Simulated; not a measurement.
The cost of calculations on Sn12H17O20

Sn12H17O20 has 49 atoms, and is taken here with a charge of +3 and with spin multiplicity 3, which need not be its ground state. A run at the PBE0-D4/def2-SVP level (677 basis functions) needed 75 s, on one NVIDIA H100 GPU and 4 threads of an AMD EPYC 7R13 (Zen 3). Every run below took under five minutes.

Neighbour distances: Sn–Sn 3.14 to 3.42 Å, Sn–O 2.03 to 2.22 Å, Sn–H 1.69 to 1.70 Å, O–H 0.97 Å. Single points, run with an electronic-structure code. Settings: def2-SVP (677 functions); unrestricted; no search from other starts; density fitting; core potential. Each run used one NVIDIA H100 GPU and 4 threads of an AMD EPYC 7R13 (Zen 3).

Method   Energy (hartree)  Wall time  Notes
PBE-D4   −4083.41943       17 s       started from an earlier run
PBE0-D4  −4083.43418       75 s

No ratio is drawn from the two times, since the runs differ in settings.

The PBE0-D4 run was launched with:
    dft run in.yaml --threads 4 --pin off --events-out ev --progress --plain --max-ram 46080MiB --backend cuda --devices 0, --max-vram 37GiB

Each time is the wall time of a single run on a host shared with other jobs, which makes it rough. Other jobs may have used the GPU too. The times of the program are those of a development build of December 2026. The results hold for the settings shown, and need not be converged.
